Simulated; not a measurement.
# Timings for CH2PSi: HF and r²SCAN

CH2PSi has 5 atoms, and is taken here with a charge of +1 and with spin multiplicity 1. A run at the r²SCAN-D4/def2-SVP level (60 basis functions) needed 2.1 s, on 1 thread of an Arm Neoverse N1. Every run below took under ten seconds.

Neighbour distances: C–P 1.71 Å, Si–C 1.83 Å, P–H 1.42 Å, C–H 1.09 Å. Single points, run with an electronic-structure code. Hardware for each run: 1 thread of an Arm Neoverse N1.

| Method | Basis | Energy (hartree) | Wall time | Notes |
| --- | --- | --- | --- | --- |
| r²SCAN-D4 | def2-SVP (60 functions) | −669.46797 | 2.1 s | no search from other starts |
| HF | STO-3G (25 functions) | −660.82054 | 0.18 s |  |

No ratio is drawn from the two times, since the runs differ in settings.

The r²SCAN-D4/def2-SVP run was launched with `dft run input.yaml --threads 1 --pin off --max-ram 2610MiB --events-out events.jsonl --progress --plain --runs-dir runs`.

Each time is the wall time of a single run on a shared host, where other jobs can slow it. The program was a development build of December 2026, and later builds may differ in speed. Unless noted, its times include a search for a lower state from other starts. The results hold for the settings shown, and need not be converged.
